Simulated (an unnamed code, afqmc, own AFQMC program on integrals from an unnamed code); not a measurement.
# AlH2 at 14 levels of theory: results, times and hardware

AlH2 has 3 atoms, and is taken here with a charge of +1 and with spin multiplicity 5, which need not be its ground state. A run at the CCSDT(Q)/aug-cc-pVTZ level (96 basis functions) needed 50 s in the unnamed code, on 1 thread of an Arm Neoverse V1.

Neighbour distances: Al–H 1.72 Å. Single points, computed with the unnamed code.

| Method | Basis | Energy (hartree) | Correlation energy (hartree) | Wall time | Hardware | Notes |
| --- | --- | --- | --- | --- | --- | --- |
| BLYP | aug-cc-pVTZ (96 functions) | −242.93980 | – | 1.6 s | 1 thread, Arm Neoverse V1 | unrestricted |
| PBE | aug-cc-pVTZ (96 functions) | −242.81212 | – | 1.5 s | 1 thread, Arm Neoverse V1 | unrestricted |
| r²SCAN | aug-cc-pVTZ (96 functions) | −242.93486 | – | 2.7 s | 1 thread, Arm Neoverse V1 | unrestricted |
| HF | aug-cc-pVTZ (96 functions) | −242.50099 | – | 0.39 s | 1 thread, Arm Neoverse V1 | unrestricted |
| B3LYP | aug-cc-pVTZ (96 functions) | −242.96342 | – | 1.8 s | 1 thread, Arm Neoverse V1 | unrestricted |
| PBE0 | aug-cc-pVTZ (96 functions) | −242.84064 | – | 1.6 s | 1 thread, Arm Neoverse V1 | unrestricted |
| ωB97M-V | aug-cc-pVTZ (96 functions) | −242.90935 | – | 6.0 s | 1 thread, Arm Neoverse V1 | unrestricted |
| B2PLYP | aug-cc-pVTZ (96 functions) | −242.82629 | – | 2.1 s | 1 thread, Arm Neoverse V1 | 5 frozen orbitals; unrestricted |
| MP2 | def2-mTZVP (28 functions) | −242.48467 | −0.00392 | 0.12 s | 1 thread, Arm Neoverse V1 | 5 frozen orbitals; unrestricted |
| RPA@PBE | aug-cc-pVTZ (96 functions) | −242.58316 | −0.09121 | 1.7 s | 1 thread, Arm Neoverse V1 | 5 frozen orbitals; unrestricted |
| CCSD(T) | aug-cc-pVTZ (96 functions) | −242.51786 | −0.01687 | 2.5 s | 1 thread, Arm Neoverse V1 | 5 frozen orbitals; unrestricted |
| CCSD(T) | def2-QZVPP (130 functions) | −242.52240 | −0.01745 | 3.6 s | 4 threads, AMD EPYC 7R43 (Zen 3) | 5 frozen orbitals; unrestricted |
| CCSD(T) | def2-QZVPP (130 functions) | −242.52240 | −0.01745 | 2.6 s | 1 × NVIDIA H100 + 1 thread, AMD EPYC 7R13 (Zen 3) | 5 frozen orbitals; unrestricted |
| CCSDT(Q) | aug-cc-pVTZ (96 functions) | −242.51794 | −0.01695 | 50 s | 1 thread, Arm Neoverse V1 | 5 frozen orbitals; unrestricted |
| full CI | cc-pVDZ (28 functions) | −242.49920 | – | 0.39 s | 1 thread, Intel Xeon 6975P-C (Granite Rapids) | 5 frozen orbitals; restricted open-shell |

No ratio to PBE/aug-cc-pVTZ is drawn for the higher levels, because of different hardware or settings or searches for a lower state.

The geometry is the same as above. Single point, computed with afqmc (an in-house AFQMC program). Settings: cc-pVDZ (28 functions); unrestricted; 4 correlated electrons; integrals made beforehand. AFQMC/CISD (phaseless, with the CISD trial state; statistical error 0.01 millihartree) result: energy −242.49922 hartree.

The CCSDT(Q)/aug-cc-pVTZ run was launched with `dft run in.yaml --threads 1 --pin off --events-out ev --progress --plain --max-ram 2393MiB`.

Times are wall-clock times, each measured once on a host shared with other jobs, which makes it rough. Other jobs may have used the GPU too. The unnamed code was a development build of December 2026, and later builds may differ in speed. Unless noted, its times include a search for a lower state from other starts. The results hold for the settings shown, and need not be converged.
